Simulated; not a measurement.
# What PBE and r²SCAN cost for Nb6Ga8N14

The system is an interface cell of composition Nb6Ga8N14. A run at the r²SCAN level (28 atoms, 12×12×1 k mesh) took 96 s, on 4 threads of an Intel Xeon at 2.7 GHz.

Cell: 28 atoms, edges of 3.190, 3.190 and 35.740 Å, angles of 90°, 90° and 120°. Single points with DOS, computed with an electronic-structure code. Settings: a 12×12×1 k mesh; no spin polarisation. Each run used 4 threads of an Intel Xeon at 2.7 GHz.
- PBE (plane waves to 420 eV with PAW): 55 s; no gap
- r²SCAN (plane waves to 500 eV with PAW): 96 s; no gap

No ratio is drawn from the two times, since the runs differ in settings.

The r²SCAN run was launched with `dft run input.yaml --threads 4 --pin off --max-ram 11776MiB --backend cpu --events-out ev --progress --plain --runs-dir out`.

Each time is the wall time of a single run on a shared host, where other jobs can slow it. The times of the program are those of a development build of December 2026. Results belong to these settings; their convergence is not shown here.
